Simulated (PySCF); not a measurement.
# How long does PBE0 take for CH6B2FN?

CH6B2FN (SMILES NBCBF) has 11 atoms, and is taken here as neutral and with spin multiplicity 1. An NMR calculation at the PBE0/pcSseg-1 level (115 basis functions) finished in 12 s in PySCF, on 1 thread of an Arm Neoverse N1. Every run below took under a minute.

Neighbour distances include: B–F 1.33 Å, B–N 1.38 Å, B–C 1.56 to 1.60 Å, N–H 1.01 Å. NMR calculations, computed with PySCF 2.14.0 (with in-house routines). Settings: density fitting. Each one ran with 1 thread of an Arm Neoverse N1.
- KT3 (pcJ-1, 195 functions): 27 s; mean C shielding 161.6 ppm, mean H shielding 28.30 ppm, HOMO–LUMO gap 5.45 eV
- PBE0 (pcSseg-1, 115 functions; also field gradients): 12 s; mean C shielding 159.7 ppm, mean H shielding 28.02 ppm, HOMO–LUMO gap 7.69 eV

No ratio is drawn from the two times, since the runs differ in settings.

Times are wall-clock times, each measured once on a shared host, where other jobs can slow it. The results hold for the settings shown, and need not be converged.
